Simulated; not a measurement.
# BeC24 at 2 levels of theory: results, times and hardware

The system is a supercell of composition BeC24 with a charge of +2 per cell. A run at the HSE06 level (25 atoms, 1×1×1 shifted k mesh) took 8.7 s, on one NVIDIA H100 GPU and 4 threads of an AMD EPYC 7R13 (Zen 3). Every run below took under a minute.

Cell: 25 atoms, edges of 5.026, 5.026 and 7.539 Å, angles of 60°, 5.39 Å³ per atom. Single point with forces, populations and analysis of states, run with an electronic-structure code. Settings: plane waves to 420 eV with PAW; a 1×1×1 shifted k mesh; no spin polarisation; symmetry off. HSE06 took 8.7 s on one NVIDIA H100 GPU and 4 threads of an AMD EPYC 7R13 (Zen 3). Result: largest force 0.174 eV/Å.

At one k point in this cell, the results of HSE06 may be off.

Starting cell: 25 atoms, edges of 5.026, 5.026 and 7.539 Å, angles of 60°, 5.39 Å³ per atom. Its atoms' positions may differ from those above. Relaxation of the atoms, run with an electronic-structure code. Further output: populations. Settings: plane waves to 420 eV with PAW; a 1×1×1 shifted k mesh; no spin polarisation; symmetry off. PBEsol took 14 s on one NVIDIA H100 GPU and 4 threads of an AMD EPYC 7R13 (Zen 3). Result: gap 4.81 eV.

The HSE06 run was launched with `dft run in.yaml --threads 4 --pin off --max-ram 61750MiB --runs-dir r --events-out ev --progress --plain --backend cuda --devices 0, --max-vram 37GiB`.

Times are wall-clock times, each measured once on a shared host, where other jobs can slow it. Other jobs may have used the GPU too. The times of the program are those of a development build of December 2026. Gaps lie between the cell's highest filled and lowest empty level on the k mesh. The 1×1×1 mesh is coarse, and a denser one would cost more. The results hold for the settings shown, and need not be converged.
